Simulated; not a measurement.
# Timings for C2F4I2: PBE, B3LYP and more

C2F4I2 (SMILES FC(F)(I)C(F)(F)I) has 8 atoms, and is taken here as neutral and with spin multiplicity 1. A geometry optimisation at the B3LYP-D4/def2-TZVPP level (286 basis functions) finished in 76 s, on 4 threads of an Arm Neoverse V1. Every run below took under five minutes.

Neighbour distances at the start: C–I 2.21 Å, C–F 1.34 Å, C–C 1.56 Å. Geometry optimisations, run with an electronic-structure code. Settings: core potential.
- PBE-D4 (def2-SVP, 136 functions): 4.0 s on 4 threads of an Intel Xeon 6975P-C (Granite Rapids); energy −1070.12844 hartree
- r²SCAN-D4 (def2-TZVPP, 286 functions): 67 s on 4 threads of an Arm Neoverse V1; energy −1071.22944 hartree
- HF (def2-SVP, 136 functions): 19 s on 4 threads of an Intel Xeon 6975P-C (Granite Rapids); energy −1066.36589 hartree
- B3LYP-D4 (def2-TZVPP, 286 functions): 76 s on 4 threads of an Arm Neoverse V1; energy −1071.38992 hartree
- PBE0-D4 (def2-TZVPP, 286 functions): 94 s on 4 threads of an Arm Neoverse V1; energy −1070.76239 hartree

No ratio to PBE-D4/def2-SVP is drawn for r²SCAN-D4/def2-TZVPP, B3LYP-D4/def2-TZVPP or PBE0-D4/def2-TZVPP, since the runs differ in hardware and settings.

The B3LYP-D4/def2-TZVPP run was launched with `dft run input.yaml --threads 4 --pin off --max-ram 10240MiB --backend cpu --events-out ev --progress --plain --runs-dir out`.

Times are wall-clock times, each measured once on a host shared with other jobs, which makes it rough. The program was a development build of December 2026, and later builds may differ in speed. Unless noted, its times include a search for a lower state from other starts. Results belong to these settings; their convergence is not shown here.
